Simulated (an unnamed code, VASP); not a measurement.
# How long does r²SCAN take for LuCuZnAs2?

The system is a crystal of composition LuCuZnAs2. A run at the r²SCAN level (5 atoms, 8×8×4 k mesh) finished in 9.3 min in VASP, with 1 MPI rank on an AMD EPYC (Zen 5).

Cell: 5 atoms, space group P3m1, edges of 4.088, 4.088 and 6.660 Å, angles of 90°, 90° and 120°, 19.28 Å³ per atom. Single points with forces, stress and fields on a grid, run with VASP 6.6.1. Settings: no spin polarisation.

| Method | Basis | k mesh | Gap (eV) | Pressure (GPa) | Largest force (eV/Å) | Wall time | Hardware |
| --- | --- | --- | --- | --- | --- | --- | --- |
| PBEsol | PAW (As, Cu, Lu, Zn), 600 eV | 3×3×2 | 0.22 | −3.6 | 0.162 | 2.2 min | 1 MPI rank, Intel Xeon Platinum 8259CL (Cascade Lake) |
| r²SCAN | PAW (As, Cu, Lu, Zn), 660 eV | 8×8×4 | 0.30 | −1.7 | 0.191 | 9.3 min | 1 MPI rank, AMD EPYC (Zen 5) |

No ratio is drawn from the two times, since the runs differ in hardware and settings. The time of r²SCAN includes a first step with PBE, which took 2.7 min.

The starting cell is the same as above. Relaxation at fixed volume, run with the unnamed code. Settings: plane waves to 500 eV with PAW; an 8×8×4 k mesh; no spin polarisation. r²SCAN result: gap 0.29 eV.

Each step of the r²SCAN (VASP) run was launched with `mpirun -np 1 vasp_std > vasp.out`.

Times are wall-clock times, each measured once on a host shared with other jobs, which makes it rough. The unnamed code was a development build of December 2026. Gaps are read on the k mesh, which can miss the band edges. Results belong to these settings; their convergence is not shown here.
